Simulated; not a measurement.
# How long does r²SCAN take for TiCr2?

The system is a crystal of composition TiCr2. A relaxation of cell and atoms at the r²SCAN level (6 atoms, 10×10×10 k mesh) finished in 32 s, on 1 thread of an Intel Xeon 6975P-C (Granite Rapids). Every run below took under a minute.

Starting cell: 6 atoms, space group Fd-3m, edges of 4.827 Å, angles of 60°, 13.25 Å³ per atom. Relaxations of cell and atoms, run with an electronic-structure code. Settings: a 10×10×10 k mesh; no spin polarisation.
- PBE (plane waves to 420 eV with PAW): 14 s on 1 thread of an AMD EPYC 9B45 (Zen 5); relaxed volume 13.45 Å³/atom, no gap
- r²SCAN (plane waves to 500 eV with PAW): 32 s on 1 thread of an Intel Xeon 6975P-C (Granite Rapids); relaxed volume 13.23 Å³/atom, no gap

No ratio is drawn from the two times, since the runs differ in hardware and settings.

The r²SCAN run was launched with `dft run input.yaml --threads 1 --pin off --max-ram 2560MiB --backend cpu --events-out ev --progress --plain --runs-dir out`.

Times are wall-clock times, each measured once on a host shared with other jobs, which makes it rough. The program was a development build of December 2026, and later builds may differ in speed. The results hold for the settings shown, and need not be converged.
